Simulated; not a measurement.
# The cost of calculations on C2H7GeIn

C2H7GeIn has 11 atoms, and is taken here as neutral and with spin multiplicity 1. A run at the r²SCAN-D4/def2-SVP level (121 basis functions) finished in 6.3 s, on 2 threads of an Intel Xeon at 2.5 GHz (Skylake/Cascade Lake).

Neighbour distances include: In–Ge 2.80 Å, Ge–C 2.04 Å, C–C 1.52 Å, Ge–H 1.58 Å. No bond of normal length joins C2H6GeIn and H, which come within 1.98 Å. Single points, run with an electronic-structure code. Each run used 2 threads of an Intel Xeon at 2.5 GHz (Skylake/Cascade Lake).
- r²SCAN-D4 (def2-SVP, 121 functions; no search from other starts; core potential): 6.3 s; energy −2347.23101 hartree
- HF (STO-3G, 62 functions): 3.3 s; energy −7813.41251 hartree

No cost ratio is given, since the runs differ in settings.

The r²SCAN-D4/def2-SVP run was launched with `dft run input.yaml --threads 2 --pin off --max-ram 4350MiB --events-out events.jsonl --progress --plain --runs-dir runs`.

Times are wall-clock times, each measured once on a host shared with other jobs, which makes it rough. The times of the program are those of a development build of December 2026. Unless noted, its times include a search for a lower state from other starts. Results belong to these settings; their convergence is not shown here.
